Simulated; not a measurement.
# What LDA and CCSD(T) cost for TiI2Cl2

TiI2Cl2 (SMILES [Cl][Ti]([Cl])([I])[I]) has 5 atoms, and is taken here as neutral and with spin multiplicity 1. A run at the CCSD(T)/def2-TZVPP level (248 basis functions) needed 6.4 min, on 4 threads of an Intel Xeon Platinum 8259CL (Cascade Lake). Every run below took under ten minutes.

Neighbour distances: Ti–I 2.53 Å, Ti–Cl 2.16 Å. Single points, computed with an electronic-structure code. Settings: core potential. Each one ran with 4 threads of an Intel Xeon Platinum 8259CL (Cascade Lake).

| Method | Basis | Energy (hartree) | Correlation energy (hartree) | HOMO–LUMO gap (eV) | Dipole (D) | Wall time | Notes |
| --- | --- | --- | --- | --- | --- | --- | --- |
| LDA | def2-TZVPP (248 functions) | −2359.77429 | – | 2.45 | – | 2.4 s |  |
| revPBE-D4 | def2-TZVPP (248 functions) | −2365.42287 | – | 2.50 | – | 2.8 s |  |
| B97M-V | def2-TZVPP (248 functions) | −2365.10208 | – | 2.79 | – | 10 s |  |
| r²SCAN-D4 | def2-TZVPP (248 functions) | −2365.73987 | – | 2.77 | 0.56 | 7.0 s | also forces |
| CAM-B3LYP-D4 | def2-TZVPP (248 functions) | −2365.63443 | – | 6.43 | – | 7.5 s |  |
| HSE06-D4 | def2-TZVPP (248 functions) | −2365.07768 | – | 3.54 | – | 7.0 s |  |
| PBE0-D4 | def2-TZVPP (248 functions) | −2365.10383 | – | 4.29 | – | 6.5 s |  |
| B2PLYP | def2-TZVPP (248 functions) | −2364.83399 | – | – | – | 11 s | 23 frozen orbitals |
| MP2 | def2-QZVPP (397 functions) | −2363.27670 | −2.24884 | – | – | 24 s | 23 frozen orbitals |
| RPA@PBE | def2-TZVPP (248 functions) | −2363.38815 | −2.51739 | – | – | 8.5 s | 23 frozen orbitals |
| CCSD(T) | def2-TZVPP (248 functions) | −2362.83375 | −1.84905 | – | – | 6.4 min | 23 frozen orbitals |

On like hardware and at like settings, B2PLYP/def2-TZVPP took about 4.6 times as long as LDA/def2-TZVPP, RPA@PBE/def2-TZVPP about 3.5 times and CCSD(T)/def2-TZVPP about 160 times. No ratio to LDA/def2-TZVPP is drawn for r²SCAN-D4/def2-TZVPP or MP2/def2-QZVPP, since the runs differ in settings.

The CCSD(T)/def2-TZVPP run was launched with `dft run in.yaml --threads 4 --pin off --events-out ev --progress --plain --max-ram 11315MiB`.

Each time is the wall time of a single run on a shared host, where other jobs can slow it. The program was a development build of December 2026, and later builds may differ in speed. Unless noted, its times include a search for a lower state from other starts. The results hold for the settings shown, and need not be converged.
